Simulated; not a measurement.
# C4Ti: results and run times by method

C4Ti has 5 atoms, and is taken here with a charge of +1 and with spin multiplicity 2. A run at the B2PLYP/def2-TZVP level (169 basis functions) needed 94 s, on 4 threads of an Arm Neoverse V2, building on an earlier run. Every run below took under five minutes.

Neighbour distances: Ti–C 1.85 Å, C–C 1.30 to 1.31 Å. Single points, run with an electronic-structure code. Settings: def2-TZVP (169 functions); unrestricted; no search from other starts; started from an earlier run. Each run used 4 threads of an Arm Neoverse V2.
- PBE-D4 (also forces): 29 s; energy −1001.00042 hartree
- r²SCAN-D4: 55 s; energy −1001.28324 hartree
- PBE0-D4: 18 s; energy −1001.00149 hartree
- ωB97M-V: 46 s; energy −1001.27539 hartree
- B2PLYP (9 frozen orbitals): 94 s; energy −1001.07094 hartree

No ratio to PBE-D4 is drawn for the higher levels, since the runs differ in settings. ⟨S²⟩ of the unrestricted determinant reaches 1.66, against 0.75 for a pure spin state.

The B2PLYP run was launched with `dft run in.yaml --threads 4 --pin off --events-out ev --progress --plain --max-ram 4787MiB`.

Times are wall-clock times, each measured once on a host shared with other jobs, which makes it rough. The times of the program are those of a development build of December 2026. Results belong to these settings; their convergence is not shown here.
